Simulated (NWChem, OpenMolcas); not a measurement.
# What PBE and CCSD(T) cost for C2H5AlBN

C2H5AlBN has 10 atoms, and is taken here as neutral and with spin multiplicity 3, which need not be its ground state. A run at the CCSD(T)/6-31G* level (84 basis functions) finished in 63 s in OpenMolcas, on 1 thread of an AMD EPYC 7R43 (Zen 3).

Neighbour distances include: Al–N 1.85 Å, Al–C 1.92 to 2.22 Å, C–N 1.36 Å, C–C 1.39 Å. Single points, computed with OpenMolcas 26.06. Settings: 6-31G* (84 functions). Each one ran with 1 thread of an AMD EPYC 7R43 (Zen 3).

| Method | Energy (hartree) | Dipole (D) | Wall time | Notes |
| --- | --- | --- | --- | --- |
| BLYP | −401.02272 | 3.33 | 73 s | unrestricted |
| PBE | −400.74009 | 3.37 | 75 s | unrestricted |
| TPSS | −401.15442 | 3.29 | 1.7 min | unrestricted |
| r²SCAN | −400.97204 | 3.18 | 91 s | unrestricted |
| HF | −399.55589 | 2.69 | 12 s | unrestricted |
| B3LYP | −401.12058 | 3.17 | 61 s | unrestricted |
| M06-2X | −400.99371 | 2.89 | 89 s | unrestricted |
| PBE0 | −400.78397 | 3.17 | 58 s | unrestricted |
| CCSD(T) | −400.13191 | – | 63 s | 9 frozen orbitals; restricted open-shell |

At the same numerical settings on the same kind of machine, r²SCAN took about 1.2 times as long as PBE, and PBE0 about 0.78 times. A ratio under one can come from fewer iterations or a quieter host. No ratio to PBE is drawn for CCSD(T), since the runs differ in settings.

The geometry is the same as above. Single points, computed with NWChem 7.3.0. Settings: 6-31G* (84 functions); unrestricted.

| Method | Energy (hartree) | Correlation energy (hartree) | Dipole (D) | Notes |
| --- | --- | --- | --- | --- |
| PBE | −400.74009 | – | 3.37 |  |
| HF | −399.55589 | – | 2.69 |  |
| PBE0 | −400.78397 | – | 3.17 |  |
| MP2 | −400.06241 | −0.50652 | – | 9 frozen orbitals |

With matching settings and hardware, PBE0 took about as long as PBE. No ratio to PBE is drawn for MP2, since the runs differ in hardware and settings.

The CCSD(T) run was launched with `pymolcas test.inp > test.log`.

Each time is the wall time of a single run on a host shared with other jobs, which makes it rough. Results belong to these settings; their convergence is not shown here.
